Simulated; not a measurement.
# Al2H4: results and run times by method

Al2H4 has 6 atoms, and is taken here as neutral and with spin multiplicity 5, which need not be its ground state. A run at the RPA@PBE/cc-pVDZ level (56 basis functions) finished in 4.7 s, on 1 thread of an Arm Neoverse V1. Every run below took under a minute.

Neighbour distances: Al–Al 2.60 Å, Al–H 1.58 Å. Single points, computed with an electronic-structure code. Settings: cc-pVDZ (56 functions); unrestricted. Each one ran with 1 thread of an Arm Neoverse V1.

| Method | Energy (hartree) | Correlation energy (hartree) | Wall time | Notes |
| --- | --- | --- | --- | --- |
| PBE | −486.65741 | – | 3.5 s |  |
| r²SCAN | −486.88338 | – | 10 s |  |
| HF | −485.82688 | – | 2.6 s |  |
| B3LYP | −486.96988 | – | 4.4 s |  |
| PBE0 | −486.69433 | – | 2.7 s |  |
| ωB97M-V | −486.83793 | – | 17 s |  |
| B2PLYP | −486.65773 | – | 5.5 s | 10 frozen orbitals |
| MP2 | −485.94460 | −0.11772 | 5.0 s | 10 frozen orbitals; also forces |
| RPA@PBE | −486.14108 | −0.35046 | 4.7 s | 10 frozen orbitals |

No ratio to PBE is drawn for the higher levels, because of different settings or searches for a lower state.

The RPA@PBE run was launched with `dft run in.yaml --threads 1 --pin off --events-out ev --progress --plain --max-ram 2393MiB`.

Times are wall-clock times, each measured once on a shared host, where other jobs can slow it. The program was a development build of December 2026, and later builds may differ in speed. Unless noted, its times include a search for a lower state from other starts. Results belong to these settings; their convergence is not shown here.
